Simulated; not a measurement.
# What HF and r²SCAN cost for C2H6InN

C2H6InN has 10 atoms, and is taken here as neutral and with spin multiplicity 1. A run at the r²SCAN-D4/def2-SVP level (98 basis functions) finished in 2.3 s, on 2 threads of an Arm Neoverse V1. Every run below took under ten seconds.

Neighbour distances: In–N 2.08 Å, C–N 1.24 Å, C–H 1.08 to 1.11 Å. No bond of normal length joins CH2InN and CH4, which come within 2.94 Å. Single points, computed with an electronic-structure code. Hardware for each run: 2 threads of an Arm Neoverse V1.
- r²SCAN-D4 (def2-SVP, 98 functions; no search from other starts; core potential): 2.3 s; energy −324.56885 hartree, HOMO–LUMO gap 2.65 eV
- HF (STO-3G, 48 functions): 0.44 s; energy −5814.83797 hartree

No ratio is drawn from the two times, since the runs differ in settings.

The r²SCAN-D4/def2-SVP run was launched with `dft run input.yaml --threads 2 --pin off --max-ram 5220MiB --events-out events.jsonl --progress --plain --runs-dir runs`.

Each time is the wall time of a single run on a shared host, where other jobs can slow it. The times of the program are those of a development build of December 2026. Unless noted, its times include a search for a lower state from other starts. Results belong to these settings; their convergence is not shown here.
